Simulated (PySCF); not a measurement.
# C4H5N: results and run times by method

C4H5N (SMILES [CH2]C=CC#[NH+]) has 10 atoms, and is taken here with a charge of +1 and with spin multiplicity 2. A run at the PBE0-D3(BJ)/def2-TZVP level (185 basis functions) finished in 9.4 s in PySCF, on 1 thread of an Arm Neoverse V2. Every run below took under a minute.

Neighbour distances: C–N 1.16 Å, C–C 1.38 to 1.40 Å, N–H 1.01 Å, C–H 1.09 to 1.10 Å. Single points, run with PySCF 2.14.0 (with in-house routines). Settings: def2-TZVP (185 functions); unrestricted; density fitting. Each one ran with 1 thread of an Arm Neoverse V2.
- BP86-D3(BJ): 14 s; energy −209.91884 hartree
- PBE0-D3(BJ): 9.4 s; energy −209.65888 hartree

No ratio is drawn from the two times, because of possibly different loads on the hosts.

Each time is the wall time of a single run on a shared host, where other jobs can slow it. Results belong to these settings; their convergence is not shown here.
